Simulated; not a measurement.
C3H9GaSi at 3 levels of theory: results, times and hardware

C3H9GaSi (SMILES [GaH2][CH2]C1C[SiH2]1) has 14 atoms, and is taken here as neutral and with spin multiplicity 1. A run at the CCSD(T)/def2-SVP level (137 basis functions) took 14 s, on 4 threads of an Arm Neoverse V2. Every run below took under a minute.

Neighbour distances include: Ga–C 1.98 Å, Si–C 1.87 to 1.88 Å, C–C 1.52 to 1.55 Å, Ga–H 1.57 Å. Single points, run with an electronic-structure code. Hardware for each run: 4 threads of an Arm Neoverse V2.

Method   Basis                       Energy (hartree)  Correlation energy (hartree)  Wall time  Notes
MP2      def2-TZVPP (309 functions)  −2331.87692       −0.87678                      5.7 s      17 frozen orbitals
CCSD(T)  def2-SVP (137 functions)    −2331.34334       −0.82092                      14 s       17 frozen orbitals

No cost ratio is given, since the runs differ in settings.

Another geometry was used too. Neighbour distances include: Ga–C 2.04 Å, Si–C 1.88 to 1.89 Å, C–C 1.51 to 1.53 Å, Ga–H 1.59 to 1.60 Å. Single point, computed with an electronic-structure code. Settings: def2-SVP (137 functions); no search from other starts. r²SCAN-D4 took 1.9 s on 4 threads of an Arm Neoverse V2. Result: energy −2333.47278 hartree.

The CCSD(T)/def2-SVP run was launched with:
    dft run input.yaml --threads 4 --pin off --max-ram 7830MiB --events-out events.jsonl --progress --plain --runs-dir runs

Times are wall-clock times, each measured once on a shared host, where other jobs can slow it. The program was a development build of December 2026, and later builds may differ in speed. Unless noted, its times include a search for a lower state from other starts. Results belong to these settings; their convergence is not shown here.
